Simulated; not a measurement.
What PBE and HSE06 cost for LiSr8Ti8O24

The system is a supercell of composition LiSr8Ti8O24 with a charge of +1 per cell. A run at the HSE06 level (41 atoms, 1×1×1 shifted k mesh) took 6.4 s, on one NVIDIA GB200 GPU and 8 threads of an Arm Neoverse V2.

Cell: 41 atoms, edges of 7.783 Å, angles of 90°, 11.50 Å³ per atom. Single points with forces, populations and analysis of states, run with an electronic-structure code. Settings: a 1×1×1 shifted k mesh; no spin polarisation; symmetry off.

Method  Basis        Gap (eV)  Largest force (eV/Å)  Wall time  Hardware
PBE     PAW, 420 eV  2.84      0.124                 5.7 s      1 × NVIDIA H100 + 2 threads, AMD EPYC 7R13 (Zen 3)
r²SCAN  PAW, 500 eV  3.22      0.221                 10 s       1 × NVIDIA H100 + 2 threads, AMD EPYC 7R13 (Zen 3)
HSE06   PAW, 420 eV  4.42      0.134                 6.4 s      1 × NVIDIA GB200 + 8 threads, Arm Neoverse V2
PBE0    PAW, 420 eV  5.19      0.138                 27 s       1 × NVIDIA H100 + 2 threads, AMD EPYC 7R13 (Zen 3)

No ratio to PBE is drawn for r²SCAN, HSE06 or PBE0, because of different hardware or settings or a GPU on a shared host. From PBE to HSE06 the gap goes from 2.84 to 4.42 eV.

The HSE06 run was launched with:
    dft run in.yaml --threads 8 --pin off --max-ram 118750MiB --runs-dir r --events-out ev --progress --plain --backend cuda --devices 0, --max-vram 170GiB

Times are wall-clock times, each measured once on a host shared with other jobs, which makes it rough. Other jobs may have used the GPU too. The program was a development build of December 2026, and later builds may differ in speed. Gaps lie between the cell's highest filled and lowest empty level on the k mesh. The 1×1×1 mesh is coarse, and a denser one would cost more. The results hold for the settings shown, and need not be converged.
